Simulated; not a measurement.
# C2FMg: results and run times by method

C2FMg (SMILES FC#[C][Mg]) has 4 atoms, and is taken here as neutral and with spin multiplicity 2. A run at the CCSD(T)/def2-TZVPP level (125 basis functions) needed 40 s, on 2 threads of an Arm Neoverse N1. Every run below took under a minute.

Neighbour distances: Mg–C 2.03 Å, C–F 1.28 Å, C–C 1.21 Å. Single points, run with an electronic-structure code. Settings: def2-TZVPP (125 functions); unrestricted. Each run used 2 threads of an Arm Neoverse N1.
- PBE-D4: 10 s; energy −375.77984 hartree
- r²SCAN-D4: 22 s; energy −375.97677 hartree
- B3LYP-D4: 4.5 s; energy −376.11488 hartree
- PBE0-D4: 4.6 s; energy −375.79588 hartree
- ωB97M-V: 14 s; energy −376.02797 hartree
- CCSD(T) (4 frozen orbitals): 40 s; energy −375.51135 hartree, correlation energy −0.75335 hartree

No ratio to PBE-D4 is drawn for the higher levels, because of different settings or searches for a lower state.

The CCSD(T) run was launched with `dft run in.yaml --threads 2 --pin off --events-out ev --progress --plain --max-ram 4352MiB`.

Each time is the wall time of a single run on a host shared with other jobs, which makes it rough. The program was a development build of December 2026, and later builds may differ in speed. Unless noted, its times include a search for a lower state from other starts. Results belong to these settings; their convergence is not shown here.
